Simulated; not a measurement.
C5H10N2O: results and run times by method

C5H10N2O (SMILES C=NCCC(=O)NC) has 18 atoms, and is taken here as neutral and with spin multiplicity 1. A run at the CCSD(T)/def2-SVP level (162 basis functions) took 57 s, on 4 threads of an Arm Neoverse V2.

Neighbour distances include: C–O 1.23 Å, C–N 1.27 to 1.45 Å, C–C 1.54 Å, N–H 1.03 Å. Single points, run with an electronic-structure code. Hardware for each run: 4 threads of an Arm Neoverse V2.

Method   Basis                       Energy (hartree)  Correlation energy (hartree)  Wall time  Notes
MP2      def2-TZVPP (388 functions)  −380.53265        −1.47787                      12 s       8 frozen orbitals
CCSD(T)  def2-SVP (162 functions)    −379.93840        −1.31198                      57 s       8 frozen orbitals

No cost ratio is given, since the runs differ in settings.

Another geometry was used too. Neighbour distances include: C–O 1.21 Å, C–N 1.25 to 1.44 Å, C–C 1.53 Å, N–H 1.01 Å. Single point, run with an electronic-structure code. Settings: def2-SVP (162 functions); no search from other starts. r²SCAN-D4 took 1.9 s on 4 threads of an Arm Neoverse V2. Result: energy −380.77094 hartree.

The CCSD(T)/def2-SVP run was launched with:
    dft run input.yaml --threads 4 --pin off --max-ram 7830MiB --events-out events.jsonl --progress --plain --runs-dir runs

Times are wall-clock times, each measured once on a shared host, where other jobs can slow it. The program was a development build of December 2026, and later builds may differ in speed. Unless noted, its times include a search for a lower state from other starts. Results belong to these settings; their convergence is not shown here.
